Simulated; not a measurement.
# What B3LYP5 and PBE0 cost for CH4CdOS

CH4CdOS has 8 atoms, and is taken here with a charge of +1 and with spin multiplicity 2. A run at the PBE0/def2-TZVPD level (199 basis functions) took 17 s, on 2 threads of an Arm Neoverse V1. Every run below took under a minute.

Neighbour distances include: Cd–S 2.32 Å, Cd–O 1.97 Å, C–S 1.82 Å, O–H 0.96 Å. Single point with forces, run with an electronic-structure code. Settings: def2-mTZVP (110 functions); unrestricted; core potential. B3LYP5 took 6.0 s on 4 threads of an Arm Neoverse V2. Result: energy −681.31496 hartree.

Another geometry was used too. Neighbour distances include: Cd–S 2.33 Å, Cd–O 1.97 Å, C–S 1.83 Å, O–H 0.96 Å. Single point, computed with an electronic-structure code. Settings: def2-TZVPD (199 functions); unrestricted; core potential. PBE0 took 17 s on 2 threads of an Arm Neoverse V1. Result: energy −681.18470 hartree.

The PBE0/def2-TZVPD run was launched with `dft run input.yaml --threads 2 --pin off --max-ram 5220MiB --events-out events.jsonl --progress --plain --runs-dir runs`.

Each time is the wall time of a single run on a shared host, where other jobs can slow it. The program was a development build of December 2026, and later builds may differ in speed. Unless noted, its times include a search for a lower state from other starts. The results hold for the settings shown, and need not be converged.
